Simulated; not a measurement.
# Sn5S5: results and run times by method

Sn5S5 has 10 atoms, and is taken here as neutral and with spin multiplicity 3, which need not be its ground state. A run at the PBE0-D4/def2-SVP level (220 basis functions) needed 28 s, on 4 threads of an Arm Neoverse V2.

Neighbour distances: Sn–S 2.39 to 2.63 Å. Single points, run with an electronic-structure code. Settings: def2-SVP (220 functions); unrestricted; no search from other starts; core potential. Each run used 4 threads of an Arm Neoverse V2.
- PBE-D4 (started from an earlier run): 14 s; energy −3061.43060 hartree
- r²SCAN-D4 (started from an earlier run): 32 s; energy −3062.52171 hartree
- PBE0-D4: 28 s; energy −3061.60503 hartree

No ratio to PBE-D4 is drawn for r²SCAN-D4 or PBE0-D4, because of different settings or a start from an earlier run.

The PBE0-D4 run was launched with `dft run in.yaml --threads 4 --pin off --events-out ev --progress --plain --max-ram 6963MiB`.

Times are wall-clock times, each measured once on a shared host, where other jobs can slow it. The times of the program are those of a development build of December 2026. The results hold for the settings shown, and need not be converged.
